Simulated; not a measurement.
# C10H20: results and run times by method

C10H20 (SMILES CCCCCC1CCCC1) has 30 atoms, and is taken here as neutral and with spin multiplicity 1. A run at the CCSD(T)/def2-TZVPP level (590 basis functions) finished in 3.2 min, on one NVIDIA H100 GPU and 4 threads of an AMD EPYC 7R13 (Zen 3).

Neighbour distances: C–C 1.52 to 1.54 Å, C–H 1.09 to 1.10 Å. Single points, run with an electronic-structure code. Hardware for each run: one NVIDIA H100 GPU and 4 threads of an AMD EPYC 7R13 (Zen 3).

| Method | Basis | Energy (hartree) | Correlation energy (hartree) | HOMO–LUMO gap (eV) | Dipole (D) | Wall time | Notes |
| --- | --- | --- | --- | --- | --- | --- | --- |
| LDA | def2-TZVPP (590 functions) | −389.53068 | – | 7.14 | – | 2.2 s |  |
| revPBE-D4 | def2-TZVPP (590 functions) | −393.21209 | – | 7.36 | – | 2.2 s |  |
| B97M-V | def2-TZVPP (590 functions) | −393.28091 | – | 7.81 | – | 3.7 s |  |
| r²SCAN-D4 | def2-TZVPP (590 functions) | −393.01781 | – | 8.19 | 0.08 | 3.2 s | also forces |
| HSE06-D4 | def2-TZVPP (590 functions) | −392.77089 | – | 8.64 | – | 2.5 s |  |
| PBE0-D4 | def2-TZVPP (590 functions) | −392.79801 | – | 9.42 | – | 2.9 s |  |
| r²SCANh-D4 | def2-TZVPP (590 functions) | −393.00800 | – | 8.92 | – | 2.3 s |  |
| B2PLYP | def2-TZVPP (590 functions) | −392.87487 | – | – | – | 3.8 s | 10 frozen orbitals |
| MP2 | def2-QZVPP (1170 functions) | −392.33999 | −1.84966 | – | – | 18 s | 10 frozen orbitals |
| RPA@PBE | def2-TZVPP (590 functions) | −393.29729 | −2.91607 | – | – | 4.1 s | 10 frozen orbitals |
| CCSD(T) | def2-TZVPP (590 functions) | −392.39103 | −1.91863 | – | – | 3.2 min | 10 frozen orbitals |

No ratio to LDA/def2-TZVPP is drawn for the higher levels, because of different settings or a GPU on a shared host.

The CCSD(T)/def2-TZVPP run was launched with `dft run in.yaml --threads 4 --pin off --events-out ev --progress --plain --max-ram 46080MiB --backend cuda --devices 0, --max-vram 37GiB`.

Each time is the wall time of a single run on a shared host, where other jobs can slow it. Other jobs may have used the GPU too. The program was a development build of December 2026, and later builds may differ in speed. Unless noted, its times include a search for a lower state from other starts. The results hold for the settings shown, and need not be converged.
